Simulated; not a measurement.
What PBE and CCSD(T) cost for SiH4SOF2

SiH4SOF2 has 9 atoms, and is taken here as neutral and with spin multiplicity 1. A run at the CCSD(T)/def2-TZVPP level (233 basis functions) took 2.2 min, on 4 threads of an Arm Neoverse V1. Every run below took under five minutes.

Neighbour distances include: Si–S 2.46 Å, Si–F 1.59 to 1.62 Å, Si–O 1.78 Å, S–H 1.34 Å. The geometry comes from a search for a transition state. Single points, computed with an electronic-structure code. Each one ran with 4 threads of an Arm Neoverse V1.

Method     Basis                       Energy (hartree)  Correlation energy (hartree)  HOMO–LUMO gap (eV)  Wall time  Notes
BLYP-D4    def2-TZVPP (233 functions)  −965.26827        –                             –                   1.9 s
PBE-D4     def2-TZVPP (233 functions)  −964.70670        –                             –                   1.9 s
B97M-V     def2-TZVPP (233 functions)  −965.01765        –                             –                   7.5 s
r²SCAN-D4  def2-TZVPP (233 functions)  −965.12686        –                             –                   4.0 s
HF         STO-3G (37 functions)       −950.98410        –                             –                   0.10 s
B3LYP-D4   def2-TZVPP (233 functions)  −965.34140        –                             –                   2.3 s
PBE0-D4    def2-TZVPP (233 functions)  −964.76451        –                             7.70                2.7 s
ωB97M-V    def2-TZVPP (233 functions)  −965.17536        –                             –                   8.0 s
PBE-QIDH   def2-TZVPP (233 functions)  −964.56056        –                             –                   4.6 s      13 frozen orbitals
MP2        def2-QZVPP (431 functions)  −964.01671        −1.17430                      –                   17 s       13 frozen orbitals
RPA@PBE    def2-TZVPP (233 functions)  −964.41335        −1.67640                      –                   4.1 s      13 frozen orbitals
CCSD(T)    def2-TZVPP (233 functions)  −963.94991        −1.14158                      –                   2.2 min    13 frozen orbitals

With matching settings and hardware, PBE-QIDH/def2-TZVPP took about 2.5 times as long as PBE-D4/def2-TZVPP, RPA@PBE/def2-TZVPP about 2.2 times and CCSD(T)/def2-TZVPP about 71 times. No ratio to PBE-D4/def2-TZVPP is drawn for MP2/def2-QZVPP, since the runs differ in settings.

The CCSD(T)/def2-TZVPP run was launched with:
    dft run in.yaml --threads 4 --pin off --events-out ev --progress --plain --max-ram 9574MiB

Times are wall-clock times, each measured once on a host shared with other jobs, which makes it rough. The program was a development build of December 2026, and later builds may differ in speed. Unless noted, its times include a search for a lower state from other starts. Results belong to these settings; their convergence is not shown here.
